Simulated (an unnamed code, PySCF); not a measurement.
# What CCSD(T) cost for C6H3ClO2

C6H3ClO2 (SMILES O=C1C=CC(Cl)=CC1=O) has 12 atoms, and is taken here as neutral and with spin multiplicity 1. A run at the CCSD(T)/def2-SVP level (145 basis functions) took 30 s in the unnamed code, on 4 threads of an Arm Neoverse V2.

Neighbour distances: C–Cl 1.72 Å, C–O 1.21 Å, C–C 1.34 to 1.54 Å, C–H 1.08 Å. NMR calculations, computed with PySCF 2.14.0 (with in-house routines). Settings: density fitting. Hardware for each run: 1 thread of an Arm Neoverse V1.

| Method | Basis | Mean C shielding (ppm) | Mean H shielding (ppm) | HOMO–LUMO gap (eV) | Notes |
| --- | --- | --- | --- | --- | --- |
| KT2 | 6-31++G** (184 functions) | 59.1 | 25.57 | 1.42 |  |
| PW91 | pcSseg-1 (175 functions) | 24.0 | 25.04 | 1.34 | continuum solvent, dichloromethane; also field gradients and a triplet excitation |
| PBE0 | pcSseg-1 (175 functions) | 30.0 | 25.16 | 3.61 | also field gradients and a triplet excitation |

No ratio to KT2/6-31++G** is drawn for PBE0/pcSseg-1, since the runs differ in settings.

Another geometry was used too. Neighbour distances: C–Cl 1.74 Å, C–O 1.22 Å, C–C 1.36 to 1.57 Å, C–H 1.10 Å. Single points, computed with the unnamed code. Hardware for each run: 4 threads of an Arm Neoverse V2.

| Method | Basis | Energy (hartree) | Correlation energy (hartree) | Wall time | Notes |
| --- | --- | --- | --- | --- | --- |
| MP2 | def2-TZVPP (332 functions) | −839.84471 | −1.56383 | 11 s | 13 frozen orbitals |
| CCSD(T) | def2-SVP (145 functions) | −839.03631 | −1.35081 | 30 s | 13 frozen orbitals |

No ratio is drawn from the two times, since the runs differ in settings.

Neighbour distances: C–Cl 1.72 Å, C–O 1.21 Å, C–C 1.34 to 1.54 Å, C–H 1.08 Å. Single point, computed with the unnamed code. Settings: def2-SVP (145 functions); no search from other starts. r²SCAN-D4 took 1.6 s on 4 threads of an Arm Neoverse V2. Result: energy −840.38444 hartree.

The CCSD(T)/def2-SVP run was launched with `dft run input.yaml --threads 4 --pin off --max-ram 7830MiB --events-out events.jsonl --progress --plain --runs-dir runs`.

Times are wall-clock times, each measured once on a shared host, where other jobs can slow it. The times of the unnamed code are those of a development build of December 2026. Unless noted, its times include a search for a lower state from other starts. The results hold for the settings shown, and need not be converged.
